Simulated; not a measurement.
# MgZr2N2: results and run times by method

The system is a crystal of composition MgZr2N2. A run at the r²SCAN level (5 atoms, 14×14×14 k mesh) took 73 s, on 1 thread of an Arm Neoverse V1. Every run below took under five minutes.

Cell: 5 atoms, space group I4/mmm, edges of 7.051 Å, angles of 153.4°, 153.4° and 37.9°, 13.99 Å³ per atom. Single points with forces and stress, computed with an electronic-structure code. Settings: a 14×14×14 k mesh; no spin polarisation. Each run used 1 thread of an Arm Neoverse V1.
- PBE (plane waves to 420 eV with PAW; also bands on a path, DOS, Bader charges, populations and fields on a grid): 2.3 min; no gap, pressure 0.0 GPa, largest force 0.001 eV/Å
- r²SCAN (plane waves to 500 eV with PAW): 73 s; no gap, pressure −1.3 GPa, largest force 0.137 eV/Å

No cost ratio is given, since the runs differ in settings.

The r²SCAN run was launched with `dft run input.yaml --threads 1 --pin off --max-ram 2560MiB --backend cpu --events-out ev --progress --plain --runs-dir out`.

Times are wall-clock times, each measured once on a shared host, where other jobs can slow it. The times of the program are those of a development build of December 2026. Results belong to these settings; their convergence is not shown here.
